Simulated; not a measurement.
# Timings for AlSi52: PBE, HSE06 and more

The system is a supercell of composition AlSi52 with a charge of −1 per cell. A run at the HSE06 level (53 atoms, 1×1×1 shifted k mesh) needed 9.5 s, on one NVIDIA H100 GPU and 4 threads of an AMD EPYC 7R13 (Zen 3), building on an earlier run. Every run below took under ten seconds.

Cell: 53 atoms, edges of 11.603 Å, angles of 60°, 20.84 Å³ per atom. Single points with forces, computed with an electronic-structure code. Settings: no spin polarisation. Hardware for each run: one NVIDIA H100 GPU and 4 threads of an AMD EPYC 7R13 (Zen 3).

| Method | Basis | k mesh | Gap (eV) | Largest force (eV/Å) | Wall time | Notes |
| --- | --- | --- | --- | --- | --- | --- |
| PBE | PAW (an earlier set), 420 eV | 2×2×2 shifted | 0.17 | 0.007 | 3.8 s | started from an earlier run; also populations and analysis of states |
| r²SCAN | PAW (an earlier set), 500 eV | 2×2×2 shifted | 0.17 | 0.160 | 2.5 s |  |
| HSE06 | PAW (an earlier set), 420 eV | 1×1×1 shifted | – | 0.571 | 9.5 s | started from an earlier run; also populations and analysis of states |

No ratio to PBE is drawn for r²SCAN or HSE06, since the runs differ in settings. At one k point in this cell, the results of HSE06 may be off.

Times are wall-clock times, each measured once on a host shared with other jobs, which makes it rough. Other jobs may have used the GPU too. The times of the program are those of a development build of December 2026. Gaps lie between the cell's highest filled and lowest empty level on the k mesh. Results belong to these settings; their convergence is not shown here.
